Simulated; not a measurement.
# Timings for C5H6O2Se: HF and r²SCAN

C5H6O2Se (SMILES O=C(O)C1=CC([SeH])C1) has 14 atoms, and is taken here as neutral and with spin multiplicity 1. A run at the r²SCAN-D4/def2-SVP level (160 basis functions) took 2.0 s, on 4 threads of an Intel Xeon Platinum 8259CL (Cascade Lake). Every run below took under ten seconds.

Neighbour distances include: C–Se 1.98 Å, C–O 1.21 to 1.34 Å, C–C 1.34 to 1.55 Å, Se–H 1.45 Å. Single points, run with an electronic-structure code. Hardware for each run: 4 threads of an Intel Xeon Platinum 8259CL (Cascade Lake).
- r²SCAN-D4 (def2-SVP, 160 functions; no search from other starts): 2.0 s; energy −2745.36749 hartree
- HF (STO-3G, 59 functions): 0.42 s; energy −2711.67887 hartree

No ratio is drawn from the two times, since the runs differ in settings.

The r²SCAN-D4/def2-SVP run was launched with `dft run input.yaml --threads 4 --pin off --max-ram 7830MiB --events-out events.jsonl --progress --plain --runs-dir runs`.

Times are wall-clock times, each measured once on a host shared with other jobs, which makes it rough. The program was a development build of December 2026, and later builds may differ in speed. Unless noted, its times include a search for a lower state from other starts. The results hold for the settings shown, and need not be converged.
